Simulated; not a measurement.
C4H3BrF2O at 3 levels of theory: results, times and hardware

C4H3BrF2O (SMILES C=C(F)OC(Br)=CF) has 11 atoms, and is taken here as neutral and with spin multiplicity 1. A run at the CCSD(T)/def2-SVP level (145 basis functions) finished in 53 s, on 4 threads of an Arm Neoverse V1.

Neighbour distances include: C–Br 1.88 Å, C–F 1.32 Å, C–O 1.35 to 1.36 Å, C–C 1.33 Å. Single points, computed with an electronic-structure code. Each one ran with 4 threads of an Arm Neoverse V1.

Method   Basis                       Energy (hartree)  Correlation energy (hartree)  Wall time  Notes
MP2      def2-TZVPP (307 functions)  −3001.09596       −1.62681                      11 s       16 frozen orbitals
CCSD(T)  def2-SVP (145 functions)    −3000.00388       −1.36709                      53 s       16 frozen orbitals

No cost ratio is given, since the runs differ in settings.

Another geometry was used too. Neighbour distances include: C–Br 1.91 Å, C–F 1.33 to 1.35 Å, C–O 1.36 Å, C–C 1.32 to 1.33 Å. Single point, run with an electronic-structure code. Settings: def2-SVP (145 functions); no search from other starts. r²SCAN-D4 took 2.2 s on 4 threads of an Arm Neoverse V1. Result: energy −3002.36460 hartree.

The CCSD(T)/def2-SVP run was launched with:
    dft run input.yaml --threads 4 --pin off --max-ram 7830MiB --events-out events.jsonl --progress --plain --runs-dir runs

Each time is the wall time of a single run on a host shared with other jobs, which makes it rough. The times of the program are those of a development build of December 2026. Unless noted, its times include a search for a lower state from other starts. Results belong to these settings; their convergence is not shown here.
